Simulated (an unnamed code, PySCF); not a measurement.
# How long does PBE0 take for C4H7?

C4H7 (SMILES [CH]=C(C)C) has 11 atoms, and is taken here as neutral and with spin multiplicity 2. A run at the PBE0-D3(BJ)/def2-TZVP level (166 basis functions) finished in 15 s in PySCF, on 1 thread of an Arm Neoverse N1.

Neighbour distances: C–C 1.32 to 1.51 Å, C–H 1.09 to 1.10 Å. Single points, computed with PySCF 2.14.0 (with in-house routines). Settings: def2-TZVP (166 functions); unrestricted; density fitting. Each run used 1 thread of an Arm Neoverse N1.

| Method | Energy (hartree) | Dipole (D) | Wall time |
| --- | --- | --- | --- |
| LDA | −155.09902 | 1.21 | 15 s |
| OPBE | −156.52551 | 1.05 | 22 s |
| PBE0-D3(BJ) | −156.40136 | 1.05 | 15 s |

At the same numerical settings on the same kind of machine, PBE0-D3(BJ) took about as long as LDA.

Another geometry was used too. Neighbour distances: C–C 1.29 to 1.52 Å, C–H 1.06 to 1.09 Å. Single point, computed with the unnamed code. Settings: def2-SVP (91 functions); unrestricted; no search from other starts. r²SCAN-D4 result: energy −156.32066 hartree.

The r²SCAN-D4/def2-SVP run was launched with `dft run input.yaml --threads 2 --pin off --max-ram 4350MiB --events-out events.jsonl --progress --plain --runs-dir runs`.

Times are wall-clock times, each measured once on a shared host, where other jobs can slow it. The results hold for the settings shown, and need not be converged.
